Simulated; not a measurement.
# CH3GaSe: results and run times by method

CH3GaSe (SMILES [CH2]1[GaH][Se]1) has 6 atoms, and is taken here as neutral and with spin multiplicity 3, which need not be its ground state. A run at the CCSD(T)/cc-pVDZ level (83 basis functions) took 1.9 min, on 1 thread of an Arm Neoverse V2. Every run below took under five minutes.

Neighbour distances include: Ga–Se 2.28 Å, C–Se 2.04 Å, Ga–C 1.93 Å, Ga–H 1.53 Å. Single points, computed with an electronic-structure code. Settings: cc-pVDZ (83 functions); unrestricted. Hardware for each run: 1 thread of an Arm Neoverse V2.

| Method | Energy (hartree) | Correlation energy (hartree) | Wall time | Notes |
| --- | --- | --- | --- | --- |
| BLYP | −4366.18900 | – | 46 s |  |
| PBE | −4365.40597 | – | 39 s |  |
| r²SCAN | −4366.06643 | – | 2.9 min |  |
| HF | −4362.51056 | – | 33 s |  |
| B3LYP | −4366.19337 | – | 41 s |  |
| PBE0 | −4365.52812 | – | 39 s |  |
| ωB97M-V | −4365.84618 | – | 3.5 min |  |
| MP2 | −4362.84062 | −0.33006 | 27 s | 19 frozen orbitals |
| CCSD(T) | −4362.89125 | −0.38069 | 1.9 min | 19 frozen orbitals |

No ratio to PBE is drawn for the higher levels, because of different settings or searches for a lower state. MP2 gives 87 % of the correlation energy of CCSD(T).

The CCSD(T) run was launched with `dft run job.yaml --threads 1 --pin off --max-ram 2610MiB --events-out events.jsonl --progress --plain --runs-dir runs`.

Times are wall-clock times, each measured once on a host shared with other jobs, which makes it rough. The times of the program are those of a development build of December 2026. Unless noted, its times include a search for a lower state from other starts. Results belong to these settings; their convergence is not shown here.
